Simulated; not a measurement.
Si4H10S at 3 levels of theory: results, times and hardware

Si4H10S (SMILES [SiH3][SiH]([SiH3])[SiH2]S) has 15 atoms, and is taken here as neutral and with spin multiplicity 1. A run at the CCSD(T)/def2-SVP level (140 basis functions) finished in 20 s, on 2 threads of an Intel Xeon at 2.7 GHz. Every run below took under a minute.

Neighbour distances: Si–S 2.16 Å, Si–Si 2.35 Å, S–H 1.35 Å, Si–H 1.49 to 1.50 Å. Single points, run with an electronic-structure code. Each one ran with 2 threads of an Intel Xeon at 2.7 GHz.

Method   Basis                       Energy (hartree)  Correlation energy (hartree)  Wall time  Notes
MP2      def2-TZVPP (350 functions)  −1559.84758       −0.68727                      19 s       25 frozen orbitals
CCSD(T)  def2-SVP (140 functions)    −1559.26721       −0.65519                      20 s       25 frozen orbitals

No ratio is drawn from the two times, since the runs differ in settings.

Another geometry was used too. Neighbour distances: Si–S 2.17 Å, Si–Si 2.33 to 2.34 Å, S–H 1.32 Å, Si–H 1.46 to 1.48 Å. Single point, computed with an electronic-structure code. Settings: def2-SVP (140 functions); no search from other starts. r²SCAN-D4 took 3.9 s on 2 threads of an Intel Xeon at 2.7 GHz. Result: energy −1561.56577 hartree, HOMO–LUMO gap 4.80 eV.

The CCSD(T)/def2-SVP run was launched with:
    dft run input.yaml --threads 2 --pin off --max-ram 5220MiB --events-out events.jsonl --progress --plain --runs-dir runs

Each time is the wall time of a single run on a host shared with other jobs, which makes it rough. The times of the program are those of a development build of December 2026. Unless noted, its times include a search for a lower state from other starts. The results hold for the settings shown, and need not be converged.
